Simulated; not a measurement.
The cost of calculations on C2H3ClSi

C2H3ClSi has 7 atoms, and is taken here as neutral and with spin multiplicity 1. A run at the CCSD(T)/def2-TZVPP level (188 basis functions) needed 5.9 min, on 2 threads of an Intel Xeon Platinum 8259CL (Cascade Lake).

Neighbour distances: Si–Cl 2.22 Å, C–Cl 1.67 Å, Si–C 1.90 Å, C–H 1.09 to 1.10 Å. Single points, computed with an electronic-structure code. Settings: def2-TZVPP (188 functions). Each one ran with 2 threads of an Intel Xeon Platinum 8259CL (Cascade Lake).

Method     Energy (hartree)  Correlation energy (hartree)  HOMO–LUMO gap (eV)  Wall time  Notes
PBE-D4     −827.06594        –                             –                   7.0 s
r²SCAN-D4  −827.38304        –                             –                   9.5 s
B3LYP-D4   −827.53503        –                             –                   9.5 s
PBE0-D4    −827.11469        –                             1.85                15 s
ωB97M-V    −827.39615        –                             –                   38 s
CCSD(T)    −826.38019        −0.72114                      –                   5.9 min    12 frozen orbitals

At the same numerical settings on the same kind of machine, r²SCAN-D4 took about 1.4 times as long as PBE-D4, ωB97M-V about 5.4 times and CCSD(T) about 50 times. The T1 diagnostic reaches 0.064, so coupled cluster is less dependable here than usual.

The CCSD(T) run was launched with:
    dft run in.yaml --threads 2 --pin off --events-out ev --progress --plain --max-ram 4352MiB

Each time is the wall time of a single run on a shared host, where other jobs can slow it. The program was a development build of December 2026, and later builds may differ in speed. Unless noted, its times include a search for a lower state from other starts. Results belong to these settings; their convergence is not shown here.
